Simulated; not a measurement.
# C2H5AlCl2: results and run times by method

C2H5AlCl2 has 10 atoms, and is taken here as neutral and with spin multiplicity 1. A run at the CCSD(T)/def2-TZVPP level (258 basis functions) took 2.5 min, on 4 threads of an Arm Neoverse V1. Every run below took under five minutes.

Neighbour distances include: Al–Cl 2.53 Å, C–Cl 1.77 to 1.86 Å, Al–C 2.00 Å, C–C 1.49 Å. Single points, computed with an electronic-structure code. Each one ran with 4 threads of an Arm Neoverse V1.

| Method | Basis | Energy (hartree) | Correlation energy (hartree) | HOMO–LUMO gap (eV) | Dipole (D) | Wall time | Notes |
| --- | --- | --- | --- | --- | --- | --- | --- |
| PBE-D4 | def2-TZVPP (258 functions) | −1241.49150 | – | 4.55 | 1.21 | 3.0 s | also forces |
| r²SCAN-D4 | def2-TZVPP (258 functions) | −1241.97150 | – | 5.04 | 1.25 | 6.5 s | also forces |
| B3LYP-D4 | def2-TZVPP (258 functions) | −1242.17565 | – | 6.40 | 1.21 | 6.5 s | also forces |
| PBE0-D4 | def2-TZVPP (258 functions) | −1241.59888 | – | 6.87 | – | 4.0 s |  |
| ωB97X-V | def2-TZVPP (258 functions) | −1241.90852 | – | 11.47 | – | 10 s |  |
| B2PLYP | def2-TZVPP (258 functions) | −1241.65053 | – | – | – | 6.5 s | 17 frozen orbitals |
| MP2 | def2-QZVPP (474 functions) | −1240.52255 | −0.87890 | – | – | 24 s | 17 frozen orbitals |
| CCSD(T) | def2-TZVPP (258 functions) | −1240.51596 | −0.90846 | – | – | 2.5 min | 17 frozen orbitals |

On like hardware and at like settings, r²SCAN-D4/def2-TZVPP took about 2.2 times as long as PBE-D4/def2-TZVPP, and B3LYP-D4/def2-TZVPP about 2.2 times. No ratio to PBE-D4/def2-TZVPP is drawn for the other higher levels, since the runs differ in settings.

The CCSD(T)/def2-TZVPP run was launched with `dft run in.yaml --threads 4 --pin off --events-out ev --progress --plain --max-ram 10444MiB`.

Times are wall-clock times, each measured once on a host shared with other jobs, which makes it rough. The times of the program are those of a development build of December 2026. Unless noted, its times include a search for a lower state from other starts. Results belong to these settings; their convergence is not shown here.
